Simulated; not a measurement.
# What PBE and PBE0 cost for Li7H7

Li7H7 has 14 atoms, and is taken here as neutral and with spin multiplicity 3, which need not be its ground state. A run at the PBE0-D4/def2-TZVP level (140 basis functions) needed 8.5 s, on 4 threads of an Arm Neoverse V1.

Neighbour distances: Li–Li 2.45 to 3.19 Å, Li–H 1.66 to 1.94 Å. Single points, run with an electronic-structure code. Settings: def2-TZVP (140 functions); unrestricted; no search from other starts. Each run used 4 threads of an Arm Neoverse V1.

| Method | Energy (hartree) | Wall time | Notes |
| --- | --- | --- | --- |
| PBE-D4 | −56.62436 | 3.9 s | started from an earlier run |
| r²SCAN-D4 | −56.75221 | 8.5 s | started from an earlier run |
| PBE0-D4 | −56.64383 | 8.5 s |  |

No ratio to PBE-D4 is drawn for r²SCAN-D4 or PBE0-D4, because of different settings or a start from an earlier run.

The PBE0-D4 run was launched with `dft run in.yaml --threads 4 --pin off --events-out ev --progress --plain --max-ram 3916MiB`.

Each time is the wall time of a single run on a host shared with other jobs, which makes it rough. The program was a development build of December 2026, and later builds may differ in speed. The results hold for the settings shown, and need not be converged.
